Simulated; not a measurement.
# Timings for C2H5AlSi: PBE, CCSD(T) and more

C2H5AlSi has 9 atoms, and is taken here as neutral and with spin multiplicity 1. A run at the CCSD(T)/def2-TZVPP level (216 basis functions) took 38 s, on 2 threads of an Intel Xeon Platinum 8559C (Emerald Rapids).

Neighbour distances include: Al–Si 2.47 Å, Si–C 1.67 to 1.80 Å, Al–C 2.08 to 2.16 Å, Al–H 1.59 Å. Single points, computed with an electronic-structure code. Settings: def2-TZVPP (216 functions). Each run used 2 threads of an Intel Xeon Platinum 8559C (Emerald Rapids).

| Method | Energy (hartree) | Correlation energy (hartree) | HOMO–LUMO gap (eV) | Wall time | Notes |
| --- | --- | --- | --- | --- | --- |
| PBE-D4 | −610.69037 | – | – | 2.5 s |  |
| r²SCAN-D4 | −610.97575 | – | – | 3.2 s |  |
| B3LYP-D4 | −611.13170 | – | – | 2.1 s |  |
| PBE0-D4 | −610.74005 | – | 3.17 | 2.2 s |  |
| ωB97M-V | −610.98791 | – | – | 7.0 s |  |
| CCSD(T) | −610.01275 | −0.61565 | – | 38 s | 12 frozen orbitals |

On like hardware and at like settings, r²SCAN-D4 took about 1.3 times as long as PBE-D4, ωB97M-V about 2.8 times and CCSD(T) about 15 times.

The CCSD(T) run was launched with `dft run in.yaml --threads 2 --pin off --events-out ev --progress --plain --max-ram 4352MiB`.

Times are wall-clock times, each measured once on a host shared with other jobs, which makes it rough. The times of the program are those of a development build of December 2026. Unless noted, its times include a search for a lower state from other starts. The results hold for the settings shown, and need not be converged.
